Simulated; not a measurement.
# What PBE and CCSD(T) cost for C3H7FSi

C3H7FSi has 12 atoms, and is taken here with a charge of +1 and with spin multiplicity 2. A run at the CCSD(T)/def2-TZVPP level (264 basis functions) needed 21 s, on one NVIDIA H100 GPU and 2 threads of an AMD EPYC 7R13 (Zen 3).

Neighbour distances include: Si–F 1.60 Å, Si–C 1.87 Å, C–C 1.33 to 1.49 Å, Si–H 1.48 Å. Single points, run with an electronic-structure code. Settings: unrestricted.

| Method | Basis | Energy (hartree) | Correlation energy (hartree) | Wall time | Hardware | Notes |
| --- | --- | --- | --- | --- | --- | --- |
| PBE-D4 | def2-TZVPP (264 functions) | −507.25539 | – | 7.0 s | 2 threads, AMD EPYC 7R13 (Zen 3) |  |
| r²SCAN-D4 | def2-TZVPP (264 functions) | −507.52383 | – | 13 s | 2 threads, AMD EPYC 7R13 (Zen 3) |  |
| B3LYP-D4 | def2-TZVPP (264 functions) | −507.70245 | – | 9.0 s | 2 threads, AMD EPYC 7R13 (Zen 3) |  |
| PBE0-D4 | def2-TZVPP (264 functions) | −507.29903 | – | 8.5 s | 2 threads, AMD EPYC 7R13 (Zen 3) |  |
| ωB97M-V | def2-TZVPP (264 functions) | −507.54518 | – | 22 s | 2 threads, AMD EPYC 7R13 (Zen 3) |  |
| B2PLYP | def2-TZVPP (264 functions) | −507.37312 | – | 19 s | 2 threads, AMD EPYC 7R13 (Zen 3) | 9 frozen orbitals |
| MP2 | def2-QZVPP (508 functions) | −506.79149 | −0.87827 | 5.5 s | 1 × NVIDIA H100 + 2 threads, AMD EPYC 7R13 (Zen 3) | 9 frozen orbitals |
| CCSD(T) | def2-TZVPP (264 functions) | −506.79355 | −0.90008 | 21 s | 1 × NVIDIA H100 + 2 threads, AMD EPYC 7R13 (Zen 3) | 9 frozen orbitals |

No ratio to PBE-D4/def2-TZVPP is drawn for the higher levels, because of different hardware or settings or searches for a lower state.

The CCSD(T)/def2-TZVPP run was launched with `dft run in.yaml --threads 2 --pin off --events-out ev --progress --plain --max-ram 22528MiB --backend cuda --devices 0, --max-vram 18GiB`.

Each time is the wall time of a single run on a host shared with other jobs, which makes it rough. Other jobs may have used the GPU too. The times of the program are those of a development build of December 2026. Unless noted, its times include a search for a lower state from other starts. Results belong to these settings; their convergence is not shown here.
